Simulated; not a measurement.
Ga7: results and run times by method

Ga7 has 7 atoms, and is taken here as neutral and with spin multiplicity 2. A run at the RPA@PBE/def2-SVP level (224 basis functions) took 27 s, on 4 threads of an Arm Neoverse V2, building on an earlier run. Every run below took under five minutes.

Neighbour distances: Ga–Ga 2.52 to 2.88 Å. Single points, computed with an electronic-structure code. Settings: unrestricted; no search from other starts. Hardware for each run: 4 threads of an Arm Neoverse V2.

Method     Basis                     Energy (hartree)  Correlation energy (hartree)  Wall time  Notes
PBE-D4     def2-SVP (224 functions)  −13470.41669      –                             11 s       started from an earlier run
revPBE-D4  def2-SVP (224 functions)  −13471.47187      –                             11 s       started from an earlier run
r²SCAN-D4  def2-SVP (224 functions)  −13472.36045      –                             30 s       started from an earlier run
HF         STO-3G (126 functions)    −13307.19187      –                             3.1 min
PBE0-D4    def2-SVP (224 functions)  −13470.65210      –                             41 s       started from an earlier run
PBE-QIDH   cc-pVDZ (189 functions)   −13469.39945      –                             52 s       63 frozen orbitals
MP2        def2-SVP (224 functions)  −13462.55467      −1.52731                      46 s       63 frozen orbitals; started from an earlier run
RPA@PBE    def2-SVP (224 functions)  −13462.95241      −2.06259                      27 s       63 frozen orbitals; started from an earlier run

No ratio to PBE-D4/def2-SVP is drawn for the higher levels, because of different settings or a start from an earlier run. ⟨S²⟩ of the unrestricted determinant reaches 6.34, against 0.75 for a pure spin state.

The RPA@PBE/def2-SVP run was launched with:
    dft run in.yaml --threads 4 --pin off --events-out ev --progress --plain --max-ram 6963MiB

Each time is the wall time of a single run on a host shared with other jobs, which makes it rough. The program was a development build of December 2026, and later builds may differ in speed. Results belong to these settings; their convergence is not shown here.
